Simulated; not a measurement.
# What PBE and PBE0 cost for C6H4N

C6H4N (SMILES N#C[C]1C=CC=C1) has 11 atoms, and is taken here as neutral and with spin multiplicity 2. A run at the PBE0-D4/def2-SVP level (118 basis functions) needed 3.8 s, on 4 threads of an Arm Neoverse V1. Every run below took under five minutes.

Neighbour distances: C–N 1.16 Å, C–C 1.36 to 1.47 Å, C–H 1.08 Å. Single points, computed with an electronic-structure code. Settings: unrestricted. Each one ran with 4 threads of an Arm Neoverse V1.

| Method | Basis | Energy (hartree) | Wall time | Notes |
| --- | --- | --- | --- | --- |
| LDA | def2-TZVPP | −283.24470 | 4.7 s |  |
| PBE-D4 | def2-TZVPP | −285.46716 | 9.4 s |  |
| r²SCAN-D4 | def2-TZVPP | −285.65524 | 21 s |  |
| B3LYP-D4 | def2-TZVPP | −285.83738 | 13 s |  |
| PBE0-D4 | def2-SVP (118 functions) | −285.17185 | 3.8 s |  |
| ωB97M-V | def2-TZVPP | −285.71389 | 65 s |  |
| B2PLYP | def2-TZVPP | −285.57415 | 23 s | 7 frozen orbitals |

No ratio to PBE-D4/def2-TZVPP is drawn for the higher levels, because of different settings or searches for a lower state.

The PBE0-D4/def2-SVP run was launched with `dft run input.yaml --threads 4 --pin off --max-ram 10240MiB --backend cpu --events-out ev --progress --plain --runs-dir out`.

Times are wall-clock times, each measured once on a host shared with other jobs, which makes it rough. The program was a development build of December 2026, and later builds may differ in speed. Unless noted, its times include a search for a lower state from other starts. Results belong to these settings; their convergence is not shown here.
